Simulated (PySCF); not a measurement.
CH3CsF: results and run times by method

CH3CsF has 6 atoms, and is taken here with a charge of +1 and with spin multiplicity 1. A run at the BHandHLYP/def2-TZVP level (109 basis functions) took 2.8 s in PySCF, on 1 thread of an Arm Neoverse N1. Every run below took under ten seconds.

Neighbour distances: Cs–F 2.83 Å, C–F 1.40 Å, C–H 1.10 Å. Single points, computed with PySCF 2.14.0 (with in-house routines). Settings: def2-TZVP (109 functions); density fitting; core potential. Each run used 1 thread of an Arm Neoverse N1.

Method            Energy (hartree)  HOMO–LUMO gap (eV)  Wall time
OPBE              −159.82134        6.97                4.7 s
PBE-D3(BJ)        −159.66829        7.05                5.0 s
r²SCAN-D3(BJ)     −159.75967        8.35                7.9 s
BHandHLYP         −159.69901        11.47               2.8 s
CAM-B3LYP-D3(BJ)  −159.74362        11.42               3.5 s
LC-ωPBE           −159.76607        13.64               5.9 s

With matching settings and hardware, LC-ωPBE took about 1.2 times as long as PBE-D3(BJ). No ratio to PBE-D3(BJ) is drawn for r²SCAN-D3(BJ) or BHandHLYP, because of different settings or a very short run.

Each time is the wall time of a single run on a host shared with other jobs, which makes it rough. Results belong to these settings; their convergence is not shown here.
